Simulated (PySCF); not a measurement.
# What M06-L and CAM-B3LYP cost for TaB4H16

TaB4H16 has 21 atoms, and is taken here with a charge of −1 and with spin multiplicity 3, which need not be its ground state. A run at the CAM-B3LYP level (168 basis functions) needed 23 s in PySCF, on 4 threads of an Arm Neoverse V2, building on an earlier run.

Neighbour distances: Ta–B 2.30 to 2.47 Å, Ta–H 1.89 to 2.26 Å, B–H 1.21 to 1.30 Å. Single points with forces, computed with PySCF 2.14.0. Settings: Ta def2-SVP with ECP60, B def2-SVP, H def2-SVP (168 functions); unrestricted; density fitting; started from an earlier run. Hardware for each run: 4 threads of an Arm Neoverse V2.

| Method | Energy (hartree) | Wall time |
| --- | --- | --- |
| M06-L | −166.00289 | 34 s |
| CAM-B3LYP | −165.78183 | 23 s |
| TPSSh | −166.01034 | 36 s |
| ωB97X | −165.91770 | 23 s |

No ratio to M06-L is drawn for CAM-B3LYP, TPSSh or ωB97X, because of a start from an earlier run. The highest filled level lies above zero in at least one run, where the extra charge is then held only by the finite basis.

The CAM-B3LYP run was launched with `OMP_NUM_THREADS=4 python run.py`.

Times are wall-clock times, each measured once on a host shared with other jobs, which makes it rough. The results hold for the settings shown, and need not be converged.
